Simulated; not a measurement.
# C2H7PSi at 3 levels of theory: results, times and hardware

C2H7PSi has 11 atoms, and is taken here with a charge of −1 and with spin multiplicity 2. A run at the PBE-QIDH/pcseg-2 level (226 basis functions) took 86 s, on 2 threads of an Arm Neoverse V1. Every run below took under five minutes.

Neighbour distances include: Si–P 2.23 Å, Si–C 1.85 Å, C–C 1.54 Å, P–H 1.42 Å. Single points, computed with an electronic-structure code. Each run used 2 threads of an Arm Neoverse V1.
- B97M-V (x2c-TZVPPall, 244 functions; unrestricted; also forces): 59 s; energy −712.51624 hartree
- CAM-B3LYP-D4 (def2-SVP, 99 functions; restricted open-shell): 9.5 s; energy −710.84932 hartree
- PBE-QIDH (pcseg-2, 226 functions; 12 frozen orbitals; unrestricted; also forces): 86 s; energy −710.68039 hartree

No ratio to B97M-V/x2c-TZVPPall is drawn for CAM-B3LYP-D4/def2-SVP or PBE-QIDH/pcseg-2, since the runs differ in settings.

The PBE-QIDH/pcseg-2 run was launched with `dft run in.yaml --threads 2 --pin off --events-out ev --progress --plain --max-ram 4352MiB`.

Each time is the wall time of a single run on a shared host, where other jobs can slow it. The program was a development build of December 2026, and later builds may differ in speed. Unless noted, its times include a search for a lower state from other starts. Results belong to these settings; their convergence is not shown here.
